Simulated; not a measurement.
# AgCu5 at 7 levels of theory: results, times and hardware

AgCu5 has 6 atoms, and is taken here with a charge of +1 and with spin multiplicity 2. A run at the RPA@PBE/def2-TZVP level (265 basis functions) finished in 42 s, on 4 threads of an Arm Neoverse V1, building on an earlier run.

Neighbour distances: Ag–Cu 2.52 to 2.61 Å, Cu–Cu 2.32 to 2.41 Å. Single points, computed with an electronic-structure code. Settings: unrestricted; no search from other starts. Each run used 4 threads of an Arm Neoverse V1.

| Method | Basis | Energy (hartree) | Correlation energy (hartree) | Wall time | Notes |
| --- | --- | --- | --- | --- | --- |
| PBE-D4 | def2-SVP (186 functions) | −8347.06632 | – | 11 s | core potential; started from an earlier run; also forces |
| r²SCAN-D4 | def2-SVP (186 functions) | −8348.26495 | – | 25 s | core potential; started from an earlier run |
| HF | STO-3G (117 functions) | −13249.13568 | – | 87 s |  |
| B3LYP-D4 | def2-SVP (186 functions) | −8348.56624 | – | 19 s | core potential; started from an earlier run |
| PBE0-D4 | def2-SVP (186 functions) | −8347.04434 | – | 13 s | core potential; started from an earlier run |
| PBE-QIDH | def2-SVP (186 functions) | −8345.24382 | – | 27 s | 45 frozen orbitals; core potential; started from an earlier run |
| RPA@PBE | def2-TZVP (265 functions) | −8343.64998 | −3.31271 | 42 s | 45 frozen orbitals; core potential; started from an earlier run |

No ratio to PBE-D4/def2-SVP is drawn for the higher levels, since the runs differ in settings. ⟨S²⟩ of the unrestricted determinant reaches 7.81, against 0.75 for a pure spin state.

The RPA@PBE/def2-TZVP run was launched with `dft run in.yaml --threads 4 --pin off --events-out ev --progress --plain --max-ram 4787MiB`.

Each time is the wall time of a single run on a shared host, where other jobs can slow it. The times of the program are those of a development build of December 2026. The results hold for the settings shown, and need not be converged.
